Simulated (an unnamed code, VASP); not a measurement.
K2ZnCl4 at 2 levels of theory: results, times and hardware

The system is a periodic cell of composition K2ZnCl4. A run at the r²SCAN level (28 atoms, 3×4×3 k mesh) took 5.1 min in VASP, on one NVIDIA H100 GPU and 4 MPI ranks on an AMD EPYC 7R13 (Zen 3).

Cell: 28 atoms, space group Pnma, edges of 9.046, 6.882 and 12.579 Å, angles of 90°, 27.97 Å³ per atom. Single point with forces, stress and field gradients, computed with VASP 6.6.1. Settings: plane waves to 440 eV with PAW (Cl, K_sv, Zn); a 3×4×3 k mesh; no spin polarisation. r²SCAN took 5.1 min on one NVIDIA H100 GPU and 4 MPI ranks on an AMD EPYC 7R13 (Zen 3). Result: gap 4.99 eV, pressure −0.1 GPa, largest force 0.136 eV/Å.

The time of r²SCAN includes a first step with PBE, which took 2.4 min. A busy host probably lengthened the run of r²SCAN.

Starting cell: 28 atoms, space group Pnma, edges of 9.046, 6.882 and 12.579 Å, angles of 90°, 27.97 Å³ per atom. Relaxation of the atoms, computed with the unnamed code. Further output: populations and field gradients. Settings: plane waves to 420 eV with PAW; a 3×4×3 k mesh; no spin polarisation. PBE result: gap 4.33 eV.

Each step of the r²SCAN run was launched with:
    mpirun -np 4 vasp_std > vasp.out

Each time is the wall time of a single run on a shared host, where other jobs can slow it. Other jobs may have used the GPU too. The unnamed code was a development build of December 2026. Gaps are read on the k mesh, which can miss the band edges. The results hold for the settings shown, and need not be converged.
